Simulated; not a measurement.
# SiAsH: results and run times by method

SiAsH has 3 atoms, and is taken here as neutral and with spin multiplicity 3, which need not be its ground state. A run at the CCSDT(Q)/cc-pVDZ level (50 basis functions) needed 42 s, on 1 thread of an Intel Xeon Platinum 8259CL (Cascade Lake). Every run below took under a minute.

Neighbour distances: Si–As 2.38 Å, As–H 1.53 Å. Single points, computed with an electronic-structure code.

| Method | Basis | Energy (hartree) | Correlation energy (hartree) | Dipole (D) | Wall time | Hardware | Notes |
| --- | --- | --- | --- | --- | --- | --- | --- |
| PBE | cc-pVDZ (50 functions) | −2525.35369 | – | – | 6.5 s | 1 thread, Intel Xeon Platinum 8259CL (Cascade Lake) | unrestricted |
| revPBE | cc-pVDZ (50 functions) | −2525.60568 | – | – | 7.0 s | 1 thread, Intel Xeon Platinum 8259CL (Cascade Lake) | unrestricted |
| B97M-V | cc-pVDZ (50 functions) | −2525.34519 | – | – | 22 s | 1 thread, Intel Xeon Platinum 8259CL (Cascade Lake) | unrestricted |
| r²SCAN | cc-pVDZ (50 functions) | −2525.79752 | – | 0.63 | 17 s | 1 thread, Intel Xeon Platinum 8259CL (Cascade Lake) | unrestricted; also forces |
| HF | cc-pVDZ (50 functions) | −2523.61422 | – | – | 4.1 s | 1 thread, Intel Xeon Platinum 8259CL (Cascade Lake) | unrestricted |
| B3LYP | cc-pVDZ (50 functions) | −2525.89955 | – | – | 5.5 s | 1 thread, Intel Xeon Platinum 8259CL (Cascade Lake) | unrestricted |
| PBE0 | cc-pVDZ (50 functions) | −2525.44505 | – | 0.56 | 4.8 s | 1 thread, Intel Xeon Platinum 8259CL (Cascade Lake) | unrestricted; also forces |
| ωB97M-V | cc-pVDZ (50 functions) | −2525.69099 | – | 0.39 | 15 s | 1 thread, Intel Xeon Platinum 8259CL (Cascade Lake) | unrestricted; also forces |
| B2PLYP | cc-pVDZ (50 functions) | −2525.28937 | – | – | 5.5 s | 1 thread, Intel Xeon Platinum 8259CL (Cascade Lake) | 19 frozen orbitals; unrestricted |
| MP2 | 6-31G* (56 functions) | −2523.44632 | −0.12987 | – | 1.2 s | 1 thread, Intel Xeon Platinum 8259CL (Cascade Lake) | 19 frozen orbitals; unrestricted; no search from other starts |
| RPA@PBE | cc-pVDZ (50 functions) | −2523.89456 | −0.30693 | – | 12 s | 1 thread, Intel Xeon Platinum 8259CL (Cascade Lake) | 19 frozen orbitals; unrestricted |
| MRCISD+Q(4,4) | cc-pVDZ (50 functions) | −2523.80284 | – | – | 3.8 s | 1 thread, Intel Xeon Platinum 8259CL (Cascade Lake) | frozen core; restricted open-shell; no search from other starts |
| CCSD(T) | cc-pVDZ (50 functions) | −2523.80393 | −0.18971 | – | 36 s | 1 thread, Intel Xeon Platinum 8259CL (Cascade Lake) | 19 frozen orbitals; unrestricted; also forces |
| CCSD(T) | def2-TZVPP (104 functions) | −2523.88435 | −0.24335 | – | 23 s | 1 × NVIDIA H100 + 2 threads, AMD EPYC 7R13 (Zen 3) | 19 frozen orbitals; restricted open-shell |
| CCSDT(Q) | cc-pVDZ (50 functions) | −2523.80568 | −0.19145 | – | 42 s | 1 thread, Intel Xeon Platinum 8259CL (Cascade Lake) | 19 frozen orbitals; unrestricted |

No ratio to PBE/cc-pVDZ is drawn for the higher levels, because of different hardware or settings or searches for a lower state. ⟨S²⟩ of the unrestricted determinant reaches 2.73, against 2.00 for a pure spin state. CCSDT(Q)/cc-pVDZ lies 1.75 millihartree below CCSD(T)/cc-pVDZ. A busy host probably lengthened the run of CCSD(T)/def2-TZVPP.

The CCSDT(Q)/cc-pVDZ run was launched with `dft run in.yaml --threads 1 --pin off --events-out ev --progress --plain --max-ram 2393MiB`.

Times are wall-clock times, each measured once on a shared host, where other jobs can slow it. Other jobs may have used the GPU too. The times of the program are those of a development build of December 2026. Unless noted, its times include a search for a lower state from other starts. The results hold for the settings shown, and need not be converged.
